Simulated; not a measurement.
# The cost of calculations on C3H9FSeSi

C3H9FSeSi (SMILES CC([SeH])C[SiH2]F) has 15 atoms, and is taken here as neutral and with spin multiplicity 1. A run at the CCSD(T)/def2-SVP level (151 basis functions) needed 31 s, on 4 threads of an Arm Neoverse V2.

Neighbour distances include: C–Se 2.00 Å, Si–F 1.64 Å, Si–C 1.88 Å, C–C 1.53 Å. Single points, run with an electronic-structure code. Each run used 4 threads of an Arm Neoverse V2.
- MP2 (def2-TZVPP, 340 functions; 18 frozen orbitals): 8.1 s; energy −2908.40323 hartree, correlation energy −1.17949 hartree
- CCSD(T) (def2-SVP, 151 functions; 18 frozen orbitals): 31 s; energy −2907.60637 hartree, correlation energy −1.04390 hartree

No ratio is drawn from the two times, since the runs differ in settings.

Another geometry was used too. Neighbour distances include: C–Se 2.02 Å, Si–F 1.61 Å, Si–C 1.90 Å, C–C 1.52 Å. Single point, run with an electronic-structure code. Settings: def2-SVP (151 functions); no search from other starts. r²SCAN-D4 took 1.7 s on 4 threads of an Arm Neoverse V2. Result: energy −2909.98021 hartree.

The CCSD(T)/def2-SVP run was launched with `dft run input.yaml --threads 4 --pin off --max-ram 7830MiB --events-out events.jsonl --progress --plain --runs-dir runs`.

Times are wall-clock times, each measured once on a shared host, where other jobs can slow it. The program was a development build of December 2026, and later builds may differ in speed. Unless noted, its times include a search for a lower state from other starts. The results hold for the settings shown, and need not be converged.
